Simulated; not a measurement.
CH4FGeS at 8 levels of theory: results, times and hardware

CH4FGeS has 8 atoms, and is taken here with a charge of +1 and with spin multiplicity 1. A run at the CCSD(T)/def2-SVP level (98 basis functions) needed 42 s, on 1 thread of an Arm Neoverse V2. Every run below took under a minute.

Neighbour distances include: Ge–S 2.23 Å, Ge–F 1.76 Å, Ge–C 1.96 Å, S–H 1.34 Å. Single points, run with an electronic-structure code. Settings: def2-SVP (98 functions). Each one ran with 1 thread of an Arm Neoverse V2.

Method   Energy (hartree)  Correlation energy (hartree)  HOMO–LUMO gap (eV)  Wall time  Notes
PBE      −2614.15677       –                             1.53                7.2 s
revPBE   −2614.51826       –                             1.56                7.2 s
r²SCAN   −2614.68833       –                             1.79                16 s
HF       −2611.77030       –                             9.13                3.6 s
B3LYP    −2614.84862       –                             2.93                9.0 s
PBE0     −2614.23951       –                             3.37                9.6 s
MP2      −2612.45016       −0.67986                      –                   5.1 s      16 frozen orbitals
CCSD(T)  −2612.50071       −0.73042                      –                   42 s       16 frozen orbitals

With matching settings and hardware, r²SCAN took about 2.2 times as long as PBE, B3LYP about 1.2 times and MP2 about 0.71 times. A ratio under one can come from fewer iterations or a quieter host. No ratio to PBE is drawn for PBE0 or CCSD(T), since the runs differ in settings. MP2 gives 93 % of the correlation energy of CCSD(T).

The CCSD(T) run was launched with:
    dft run job.yaml --threads 1 --pin off --max-ram 2610MiB --events-out events.jsonl --progress --plain --runs-dir runs

Times are wall-clock times, each measured once on a shared host, where other jobs can slow it. The program was a development build of December 2026, and later builds may differ in speed. Unless noted, its times include a search for a lower state from other starts. Results belong to these settings; their convergence is not shown here.
